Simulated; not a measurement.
How long does CCSD(T) take for C2H5F2N?

C2H5F2N (SMILES NCC(F)F) has 10 atoms, and is taken here as neutral and with spin multiplicity 1. A run at the CCSD(T)/def2-TZVPP level (225 basis functions) finished in 1.9 min, on 4 threads of an Arm Neoverse V1. Every run below took under five minutes.

Neighbour distances include: C–F 1.36 Å, C–N 1.44 Å, C–C 1.51 Å, N–H 1.01 Å. Single points, run with an electronic-structure code. Each run used 4 threads of an Arm Neoverse V1.

Method     Basis                       Energy (hartree)  Correlation energy (hartree)  HOMO–LUMO gap (eV)  Dipole (D)  Wall time  Notes
PBE-D4     def2-TZVPP (225 functions)  −333.44809        –                             6.13                1.04        1.9 s      also forces
r²SCAN-D4  def2-TZVPP (225 functions)  −333.64388        –                             7.18                1.11        3.5 s      also forces
PBE0-D4    def2-TZVPP (225 functions)  −333.46023        –                             8.53                –           1.9 s
ωB97M-V    def2-TZVPP (225 functions)  −333.69466        –                             12.38               1.18        7.5 s      also forces
ωB97X-V    def2-TZVPP (225 functions)  −333.69783        –                             12.94               –           5.5 s
B2PLYP     def2-TZVPP (225 functions)  −333.58110        –                             –                   –           3.7 s      5 frozen orbitals
MP2        def2-QZVPP (435 functions)  −333.26664        −1.13556                      –                   –           16 s       5 frozen orbitals
CCSD(T)    def2-TZVPP (225 functions)  −333.22833        −1.11217                      –                   –           1.9 min    5 frozen orbitals

At the same numerical settings on the same kind of machine, r²SCAN-D4/def2-TZVPP took about 1.9 times as long as PBE-D4/def2-TZVPP, and ωB97M-V/def2-TZVPP about 4.1 times. No ratio to PBE-D4/def2-TZVPP is drawn for the other higher levels, since the runs differ in settings.

The CCSD(T)/def2-TZVPP run was launched with:
    dft run in.yaml --threads 4 --pin off --events-out ev --progress --plain --max-ram 10444MiB

Each time is the wall time of a single run on a host shared with other jobs, which makes it rough. The program was a development build of December 2026, and later builds may differ in speed. Unless noted, its times include a search for a lower state from other starts. The results hold for the settings shown, and need not be converged.
